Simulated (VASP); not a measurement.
# What PBE and r²SCAN cost for CrSO4

The system is a crystal of composition CrSO4. A run at the r²SCAN level (6 atoms, 7×7×7 k mesh) finished in 8.6 min in VASP, with 1 MPI rank on an AMD EPYC (Zen 5). Every run below took under ten minutes.

Cell: 6 atoms, space group I-4, edges of 4.609, 4.609 and 4.813 Å, angles of 61.4°, 61.4° and 90°, 12.54 Å³ per atom. Single point with forces, stress and fields on a grid, computed with VASP 6.6.1. Settings: plane waves to 600 eV with PAW (Cr_pv, O, S); an 8×8×8 k mesh; no spin polarisation. PBE took 3.7 min with 1 MPI rank on an Intel Xeon. Result: gap 0.07 eV, pressure 57.9 GPa, largest force 7.344 eV/Å.

The forces show that the atoms are well away from equilibrium.

Another cell: 6 atoms, space group I-4, edges of 4.568, 4.568 and 4.770 Å, angles of 61.4°, 61.4° and 90°, 12.20 Å³ per atom. Single point with forces and stress, computed with VASP 6.6.1. Settings: plane waves to 660 eV with PAW (Cr_pv, O, S); a 7×7×7 k mesh; no spin polarisation. r²SCAN took 8.6 min with 1 MPI rank on an AMD EPYC (Zen 5). Result: gap 0.35 eV, pressure 62.3 GPa, largest force 9.236 eV/Å.

The forces show that the atoms are well away from equilibrium. The time of r²SCAN includes a first step with PBE, which took 2.0 min.

Each step of the r²SCAN run was launched with `mpirun -np 1 vasp_std > vasp.out`.

Times are wall-clock times, each measured once on a shared host, where other jobs can slow it. Gaps are read on the k mesh, which can miss the band edges. Results belong to these settings; their convergence is not shown here.
